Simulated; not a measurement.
# C2H8B2Ca at 2 levels of theory: results, times and hardware

C2H8B2Ca has 13 atoms, and is taken here as neutral and with spin multiplicity 1. A run at the r²SCAN-D4/def2-SVP level (120 basis functions) needed 3.3 s, on 2 threads of an Arm Neoverse V2.

Neighbour distances include: Ca–C 2.88 Å, Ca–B 2.27 to 2.36 Å, C–C 1.54 Å, B–C 1.58 to 1.77 Å. Single points, run with an electronic-structure code. Hardware for each run: 2 threads of an Arm Neoverse V2.

| Method | Basis | Energy (hartree) | Wall time | Notes |
| --- | --- | --- | --- | --- |
| r²SCAN-D4 | def2-SVP (120 functions) | −807.93158 | 3.3 s | no search from other starts |
| HF | STO-3G (41 functions) | −798.01629 | 0.20 s |  |

No ratio is drawn from the two times, since the runs differ in settings.

The r²SCAN-D4/def2-SVP run was launched with `dft run input.yaml --threads 2 --pin off --max-ram 4350MiB --events-out events.jsonl --progress --plain --runs-dir runs`.

Times are wall-clock times, each measured once on a shared host, where other jobs can slow it. The times of the program are those of a development build of December 2026. Unless noted, its times include a search for a lower state from other starts. The results hold for the settings shown, and need not be converged.
